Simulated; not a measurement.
# How long does r²SCAN take for TaPtSi?

The system is a crystal of composition TaPtSi. A run at the r²SCAN level (12 atoms, 6×10×6 k mesh) took 9.3 min, on 1 thread of an Arm Neoverse V2. Every run below took under ten minutes.

Cell: 12 atoms, space group Pnma, edges of 6.456, 3.836 and 7.442 Å, angles of 90°, 15.36 Å³ per atom. Single points with forces, stress, bands on a path, DOS and populations, run with an electronic-structure code. Settings: a 6×10×6 k mesh; no spin polarisation. Hardware for each run: 1 thread of an Arm Neoverse V2.

| Method | Basis | Gap (eV) | Pressure (GPa) | Largest force (eV/Å) | Wall time | Notes |
| --- | --- | --- | --- | --- | --- | --- |
| PBE | PAW, 420 eV | none | 0.0 | 0.009 | 6.2 min | also fields on a grid |
| r²SCAN | PAW, 500 eV | none | −4.4 | 0.071 | 9.3 min |  |

No cost ratio is given, since the runs differ in settings.

The r²SCAN run was launched with `dft run input.yaml --threads 1 --pin off --max-ram 2560MiB --backend cpu --events-out ev --progress --plain --runs-dir out`.

Each time is the wall time of a single run on a host shared with other jobs, which makes it rough. The times of the program are those of a development build of December 2026. Results belong to these settings; their convergence is not shown here.
